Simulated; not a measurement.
# C2H8NO2Y: results and run times by method

C2H8NO2Y has 14 atoms, and is taken here as neutral and with spin multiplicity 1. A run at the r²SCAN-D4/def2-SVP level (141 basis functions) needed 3.9 s, on 2 threads of an Arm Neoverse V2. Every run below took under ten seconds.

Neighbour distances include: Y–O 2.11 to 2.70 Å, Y–N 2.06 Å, Y–C 2.96 to 3.13 Å, C–O 1.40 Å. Single points, run with an electronic-structure code. Hardware for each run: 2 threads of an Arm Neoverse V2.

| Method | Basis | Energy (hartree) | HOMO–LUMO gap (eV) | Wall time | Notes |
| --- | --- | --- | --- | --- | --- |
| r²SCAN-D4 | def2-SVP (141 functions) | −324.19394 | 1.47 | 3.9 s | no search from other starts; core potential |
| HF | STO-3G (60 functions) | −3578.33389 | – | 0.60 s |  |

No ratio is drawn from the two times, since the runs differ in settings.

The r²SCAN-D4/def2-SVP run was launched with `dft run input.yaml --threads 2 --pin off --max-ram 6090MiB --events-out events.jsonl --progress --plain --runs-dir runs`.

Each time is the wall time of a single run on a shared host, where other jobs can slow it. The program was a development build of December 2026, and later builds may differ in speed. Unless noted, its times include a search for a lower state from other starts. Results belong to these settings; their convergence is not shown here.
